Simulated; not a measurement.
# Timings for InBH2Cl2: r²SCAN and PBE0

InBH2Cl2 has 6 atoms, and is taken here as neutral and with spin multiplicity 3, which need not be its ground state. A run at the PBE0/def2-TZVPD level (203 basis functions) finished in 86 s, on 1 thread of an AMD EPYC (Zen 3).

Neighbour distances: In–Cl 2.72 Å, B–Cl 1.94 Å, B–H 1.21 Å. Single point, run with an electronic-structure code. Settings: def2-TZVPD (203 functions); unrestricted; core potential. PBE0 took 86 s on 1 thread of an AMD EPYC (Zen 3). Result: energy −1136.27106 hartree.

Another geometry was used too. Neighbour distances: In–Cl 2.67 Å, B–Cl 1.87 Å, B–H 1.18 Å. Single point, run with an electronic-structure code. Settings: def2-SVP (86 functions); unrestricted; no search from other starts; core potential. r²SCAN-D4 took 13 s on 1 thread of an AMD EPYC (Zen 3). Result: energy −1136.25899 hartree.

The PBE0/def2-TZVPD run was launched with `dft run input.yaml --threads 1 --pin off --max-ram 2610MiB --events-out events.jsonl --progress --plain --runs-dir runs`.

Each time is the wall time of a single run on a host shared with other jobs, which makes it rough. The times of the program are those of a development build of December 2026. Unless noted, its times include a search for a lower state from other starts. The results hold for the settings shown, and need not be converged.
